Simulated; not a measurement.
How long does HSE06 take for BeIn64P64?

The system is a supercell of composition BeIn64P64 with a charge of +2 per cell. A run at the HSE06 level (129 atoms, 1×1×1 shifted k mesh) took 3.9 min, on one NVIDIA GB300 GPU and 8 threads of an Arm Neoverse V2. Every run below took under five minutes.

Cell: 129 atoms, edges of 16.626 Å, angles of 60°, 25.19 Å³ per atom. Single point with forces, populations and analysis of states, run with an electronic-structure code. Settings: plane waves to 420 eV with PAW; a 1×1×1 shifted k mesh; no spin polarisation; symmetry off. HSE06 took 3.9 min on one NVIDIA GB300 GPU and 8 threads of an Arm Neoverse V2. Result: gap 1.78 eV, largest force 0.067 eV/Å.

Starting cell: 129 atoms, edges of 16.626 Å, angles of 60°, 25.19 Å³ per atom. Its atoms' positions may differ from those above. Relaxation of the atoms, run with an electronic-structure code. Further output: populations. Settings: plane waves to 420 eV with PAW; a 1×1×1 shifted k mesh; no spin polarisation; symmetry off. PBEsol took 67 s on one NVIDIA GB300 GPU and 8 threads of an Arm Neoverse V2. Result: gap 1.02 eV.

The HSE06 run was launched with:
    dft run in.yaml --threads 8 --pin off --max-ram 118750MiB --runs-dir r --events-out ev --progress --plain --backend cuda --devices 0,

Each time is the wall time of a single run on a shared host, where other jobs can slow it. Other jobs may have used the GPU too. The program was a development build of December 2026, and later builds may differ in speed. Gaps lie between the cell's highest filled and lowest empty level on the k mesh. Results belong to these settings; their convergence is not shown here.
